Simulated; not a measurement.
# C3H4F2O at 2 levels of theory: results, times and hardware

C3H4F2O (SMILES CC(F)=C(O)F) has 10 atoms, and is taken here as neutral and with spin multiplicity 3, which need not be its ground state. A run at the ωB97X-V/def2-TZVPP level (242 basis functions) finished in 15 s, on 4 threads of an Arm Neoverse V1. Every run below took under a minute.

Neighbour distances include: C–F 1.41 Å, C–O 1.40 Å, C–C 1.39 to 1.55 Å, O–H 1.01 Å. The geometry need not be a minimum. Single point with forces, run with an electronic-structure code. Settings: def2-TZVPP (242 functions); restricted open-shell. ωB97X-V took 15 s on 4 threads of an Arm Neoverse V1. Result: energy −391.47248 hartree, dipole 1.49 D.

Another geometry was used too. Neighbour distances include: C–F 1.35 to 1.38 Å, C–O 1.36 Å, C–C 1.34 to 1.43 Å, O–H 1.06 Å. The geometry need not be a minimum. Single point, run with an electronic-structure code. Settings: cc-pVDZ (104 functions); unrestricted. PBE took 7.5 s on 4 threads of an Arm Neoverse V1. Result: energy −391.03627 hartree.

The ωB97X-V/def2-TZVPP run was launched with `dft run in.yaml --threads 4 --pin off --events-out ev --progress --plain --max-ram 10444MiB`.

Each time is the wall time of a single run on a host shared with other jobs, which makes it rough. The times of the program are those of a development build of December 2026. Unless noted, its times include a search for a lower state from other starts. Results belong to these settings; their convergence is not shown here.
